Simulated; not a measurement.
# What PBE and r²SCAN cost for LiRh3

The system is a crystal of composition LiRh3. A relaxation of cell and atoms at the r²SCAN level (4 atoms, 6×6×6 k mesh) finished in 43 s, on 1 thread of an Arm Neoverse V2. Every run below took under five minutes.

Starting cell: 4 atoms, space group I4/mmm, edges of 4.677 Å, angles of 132.4°, 132.4° and 69.7°, 13.69 Å³ per atom. Relaxations of cell and atoms, computed with an electronic-structure code. Settings: no spin polarisation. Each one ran with 1 thread of an Arm Neoverse V2.

| Method | Basis | k mesh | Relaxed volume (Å³/atom) | Gap (eV) | Wall time |
| --- | --- | --- | --- | --- | --- |
| PBE | PAW, 420 eV | 18×18×18 | 13.42 | none | 3.1 min |
| r²SCAN | PAW, 500 eV | 6×6×6 | 13.09 | none | 43 s |

No cost ratio is given, since the runs differ in settings.

The r²SCAN run was launched with `dft run input.yaml --threads 1 --pin off --max-ram 2560MiB --backend cpu --events-out ev --progress --plain --runs-dir out`.

Each time is the wall time of a single run on a shared host, where other jobs can slow it. The times of the program are those of a development build of December 2026. Results belong to these settings; their convergence is not shown here.
